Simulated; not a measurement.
How long does HSE06 take for NaLiI2?

The system is a crystal of composition NaLiI2. A run at the HSE06 level (4 atoms, 4×4×2 k mesh) needed 16 s, on 4 threads of an Arm Neoverse V1. Every run below took under a minute.

Cell: 4 atoms, space group P4/mmm, edges of 4.433, 4.433 and 6.267 Å, angles of 90°, 30.78 Å³ per atom. Single points with forces and stress, computed with an electronic-structure code. Settings: no spin polarisation. Hardware for each run: 4 threads of an Arm Neoverse V1.

Method  Basis        k mesh  Gap (eV)  Pressure (GPa)  Wall time  Notes
r²SCAN  PAW, 500 eV  4×4×4   4.65      0.0             3.9 s      also fields on a grid
HSE06   PAW, 420 eV  4×4×2   4.85      0.0             16 s

No ratio is drawn from the two times, since the runs differ in settings.

The HSE06 run was launched with:
    dft run input.yaml --threads 4 --pin off --max-ram 3686MiB --backend cpu --events-out ev --progress --plain --runs-dir out

Each time is the wall time of a single run on a shared host, where other jobs can slow it. The program was a development build of December 2026, and later builds may differ in speed. Gaps are read on the k mesh, which can miss the band edges. Results belong to these settings; their convergence is not shown here.
